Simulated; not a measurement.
# Timings for C4H7FSe: r²SCAN and PBE0

C4H7FSe (SMILES FC1CC[Se]C1) has 13 atoms, and is taken here as neutral and with spin multiplicity 3, which need not be its ground state. A run at the PBE0/def2-SVPD level (200 basis functions) finished in 11 s, on 4 threads of an Arm Neoverse V1.

Neighbour distances: C–Se 1.99 Å, C–F 1.40 Å, C–C 1.53 Å, C–H 1.11 Å. Single point, run with an electronic-structure code. Settings: def2-SVPD (200 functions); unrestricted. PBE0 took 11 s on 4 threads of an Arm Neoverse V1. Result: energy −2656.86232 hartree.

Another geometry was used too. Neighbour distances: C–Se 1.97 to 1.98 Å, C–F 1.38 Å, C–C 1.52 Å, C–H 1.09 to 1.10 Å. Single point, run with an electronic-structure code. Settings: def2-SVP (137 functions); unrestricted; no search from other starts. r²SCAN-D4 took 4.2 s on 4 threads of an Arm Neoverse V1. Result: energy −2657.25599 hartree.

The PBE0/def2-SVPD run was launched with `dft run input.yaml --threads 4 --pin off --max-ram 7830MiB --events-out events.jsonl --progress --plain --runs-dir runs`.

Times are wall-clock times, each measured once on a host shared with other jobs, which makes it rough. The program was a development build of December 2026, and later builds may differ in speed. Unless noted, its times include a search for a lower state from other starts. Results belong to these settings; their convergence is not shown here.
